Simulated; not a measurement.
Nb7P8 at 3 levels of theory: results, times and hardware

The system is a supercell of composition Nb7P8. A run at the r²SCAN level (15 atoms, 3×3×3 k mesh) finished in 2.8 s, on one NVIDIA H100 GPU and 2 threads of an AMD EPYC 7R13 (Zen 3). Every run below took under a minute.

Cell: 15 atoms, edges of 6.694, 6.694 and 6.185 Å, angles of 105.7°, 105.7° and 90°, 17.07 Å³ per atom. Single points with forces, run with an electronic-structure code. Settings: a 3×3×3 k mesh; no spin polarisation. Hardware for each run: one NVIDIA H100 GPU and 2 threads of an AMD EPYC 7R13 (Zen 3).

Method  Basis                         Gap (eV)  Largest force (eV/Å)  Wall time
LDA     PAW (an earlier set), 420 eV  none      0.173                 10 s
PBEsol  PAW (an earlier set), 420 eV  none      0.076                 3.0 s
r²SCAN  PAW (an earlier set), 500 eV  none      0.143                 2.8 s

No ratio to LDA is drawn for r²SCAN, since the runs differ in settings.

Times are wall-clock times, each measured once on a shared host, where other jobs can slow it. Other jobs may have used the GPU too. The program was a development build of December 2026, and later builds may differ in speed. The results hold for the settings shown, and need not be converged.
